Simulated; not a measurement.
# Timings for MgNH4O5: PBE, PBE0 and more

MgNH4O5 has 11 atoms, and is taken here with a charge of +1 and with spin multiplicity 1. A geometry optimisation at the PBE0-D4/def2-TZVPP level (274 basis functions) needed 2.0 min, on 4 threads of an Arm Neoverse N1. Every run below took under five minutes.

Neighbour distances at the start: Mg–O 2.01 to 2.02 Å, Mg–N 2.42 Å, N–O 1.19 to 1.32 Å, O–H 0.98 Å. Geometry optimisations, run with an electronic-structure code. Each one ran with 4 threads of an Arm Neoverse N1.

| Method | Basis | Energy (hartree) | Wall time |
| --- | --- | --- | --- |
| PBE-D4 | def2-SVP (122 functions) | −632.20157 | 12 s |
| HF | 6-31G* (117 functions) | −630.45602 | 16 s |
| PBE0-D4 | def2-TZVPP (274 functions) | −632.78461 | 2.0 min |

No ratio to PBE-D4/def2-SVP is drawn for PBE0-D4/def2-TZVPP, since the runs differ in settings.

The PBE0-D4/def2-TZVPP run was launched with `dft run input.yaml --threads 4 --pin off --max-ram 10240MiB --backend cpu --events-out ev --progress --plain --runs-dir out`.

Each time is the wall time of a single run on a host shared with other jobs, which makes it rough. The program was a development build of December 2026, and later builds may differ in speed. Unless noted, its times include a search for a lower state from other starts. Results belong to these settings; their convergence is not shown here.
